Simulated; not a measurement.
# How long does r²SCAN take for AlSiNH5ClF?

AlSiNH5ClF (SMILES F[SiH2][NH2+][AlH][Cl]) has 10 atoms, and is taken here with a charge of +1 and with spin multiplicity 1. A run at the r²SCAN-D4/def2-SVP level (107 basis functions) finished in 1.3 s, on 2 threads of an Intel Xeon 6975P-C (Granite Rapids). Every run below took under ten seconds.

Neighbour distances include: Al–Cl 1.99 Å, Si–F 1.59 Å, Si–N 1.87 Å, Al–N 1.98 Å. Single points, computed with an electronic-structure code. Each one ran with 2 threads of an Intel Xeon 6975P-C (Granite Rapids).

| Method | Basis | Energy (hartree) | HOMO–LUMO gap (eV) | Wall time | Notes |
| --- | --- | --- | --- | --- | --- |
| r²SCAN-D4 | def2-SVP (107 functions) | −1149.04366 | 6.52 | 1.3 s | no search from other starts |
| HF | STO-3G (42 functions) | −1133.92247 | – | 0.24 s |  |

No cost ratio is given, since the runs differ in settings.

The r²SCAN-D4/def2-SVP run was launched with `dft run input.yaml --threads 2 --pin off --max-ram 4350MiB --events-out events.jsonl --progress --plain --runs-dir runs`.

Each time is the wall time of a single run on a host shared with other jobs, which makes it rough. The times of the program are those of a development build of December 2026. Unless noted, its times include a search for a lower state from other starts. The results hold for the settings shown, and need not be converged.
